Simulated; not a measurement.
# CuSiH2SF: results and run times by method

CuSiH2SF has 6 atoms, and is taken here with a charge of +1 and with spin multiplicity 2. A run at the CCSD(T)/def2-SVP level (91 basis functions) took 29 s, on 2 threads of an Arm Neoverse V1. Every run below took under a minute.

Neighbour distances include: Cu–S 2.30 Å, Cu–F 2.35 Å, Si–S 2.24 Å, Si–F 1.66 Å. Single points, computed with an electronic-structure code. Settings: unrestricted. Hardware for each run: 2 threads of an Arm Neoverse V1.
- MP2 (def2-TZVPP, 207 functions; 16 frozen orbitals): 59 s; energy −2427.26776 hartree, correlation energy −1.35184 hartree
- CCSD(T) (def2-SVP, 91 functions; 16 frozen orbitals): 29 s; energy −2426.08852 hartree, correlation energy −0.77334 hartree

No cost ratio is given, since the runs differ in settings.

The CCSD(T)/def2-SVP run was launched with `dft run input.yaml --threads 2 --pin off --max-ram 4350MiB --events-out events.jsonl --progress --plain --runs-dir runs`.

Times are wall-clock times, each measured once on a shared host, where other jobs can slow it. The times of the program are those of a development build of December 2026. Unless noted, its times include a search for a lower state from other starts. The results hold for the settings shown, and need not be converged.
